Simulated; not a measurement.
# The cost of calculations on CH4AlFOSi

CH4AlFOSi (SMILES [F][Al]1[CH2]O[SiH2]1) has 9 atoms, and is taken here as neutral and with spin multiplicity 1. A run at the CCSD(T)/def2-TZVPP level (233 basis functions) needed 80 s, on 4 threads of an Arm Neoverse V2. Every run below took under five minutes.

Neighbour distances include: Al–Si 2.41 Å, Al–F 1.65 Å, Si–O 1.68 Å, Al–C 1.99 Å. Single points, run with an electronic-structure code. Each one ran with 4 threads of an Arm Neoverse V2.

| Method | Basis | Energy (hartree) | Correlation energy (hartree) | HOMO–LUMO gap (eV) | Dipole (D) | Wall time | Notes |
| --- | --- | --- | --- | --- | --- | --- | --- |
| PBE-D4 | def2-TZVPP (233 functions) | −747.17803 | – | 3.84 | 0.21 | 2.0 s | also forces |
| r²SCAN-D4 | def2-TZVPP (233 functions) | −747.53118 | – | 4.26 | 0.25 | 4.1 s | also forces |
| B3LYP-D4 | def2-TZVPP (233 functions) | −747.74201 | – | 5.33 | 0.25 | 3.6 s | also forces |
| PBE0-D4 | def2-TZVPP (233 functions) | −747.22949 | – | 5.69 | – | 2.4 s |  |
| ωB97X-V | def2-TZVPP (233 functions) | −747.52727 | – | 9.88 | – | 6.0 s |  |
| B2PLYP | def2-TZVPP (233 functions) | −747.31288 | – | – | – | 4.2 s | 13 frozen orbitals |
| MP2 | def2-QZVPP (431 functions) | −746.47007 | −0.91320 | – | – | 14 s | 13 frozen orbitals |
| CCSD(T) | def2-TZVPP (233 functions) | −746.43727 | −0.90677 | – | – | 80 s | 13 frozen orbitals |

At the same numerical settings on the same kind of machine, r²SCAN-D4/def2-TZVPP took about 2.0 times as long as PBE-D4/def2-TZVPP, and B3LYP-D4/def2-TZVPP about 1.8 times. No ratio to PBE-D4/def2-TZVPP is drawn for the other higher levels, since the runs differ in settings.

The CCSD(T)/def2-TZVPP run was launched with `dft run in.yaml --threads 4 --pin off --events-out ev --progress --plain --max-ram 10444MiB`.

Each time is the wall time of a single run on a shared host, where other jobs can slow it. The program was a development build of December 2026, and later builds may differ in speed. Unless noted, its times include a search for a lower state from other starts. Results belong to these settings; their convergence is not shown here.
